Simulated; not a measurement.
# C6H6NPSi at 3 levels of theory: results, times and hardware

C6H6NPSi (SMILES N#Cc1pcccc1[SiH3]) has 15 atoms, and is taken here as neutral and with spin multiplicity 1. A run at the CCSD(T)/def2-SVP level (164 basis functions) needed 1.8 min, on 2 threads of an Intel Xeon Platinum 8259CL (Cascade Lake). Every run below took under five minutes.

Neighbour distances include: C–P 1.73 to 1.76 Å, Si–C 1.90 Å, C–N 1.16 Å, C–C 1.39 to 1.43 Å. Single points, run with an electronic-structure code. Each run used 2 threads of an Intel Xeon Platinum 8259CL (Cascade Lake).
- MP2 (def2-TZVPP, 385 functions; 17 frozen orbitals): 60 s; energy −916.30290 hartree, correlation energy −1.38932 hartree
- CCSD(T) (def2-SVP, 164 functions; 17 frozen orbitals): 1.8 min; energy −915.62553 hartree, correlation energy −1.24864 hartree

No cost ratio is given, since the runs differ in settings.

Another geometry was used too. Neighbour distances include: C–P 1.73 to 1.75 Å, Si–C 1.90 Å, C–N 1.15 Å, C–C 1.38 to 1.41 Å. Single point, computed with an electronic-structure code. Settings: def2-SVP (164 functions); no search from other starts. r²SCAN-D4 took 8.1 s on 2 threads of an Intel Xeon Platinum 8259CL (Cascade Lake). Result: energy −917.18469 hartree, HOMO–LUMO gap 3.88 eV.

The CCSD(T)/def2-SVP run was launched with `dft run input.yaml --threads 2 --pin off --max-ram 5220MiB --events-out events.jsonl --progress --plain --runs-dir runs`.

Each time is the wall time of a single run on a host shared with other jobs, which makes it rough. The times of the program are those of a development build of December 2026. Unless noted, its times include a search for a lower state from other starts. Results belong to these settings; their convergence is not shown here.
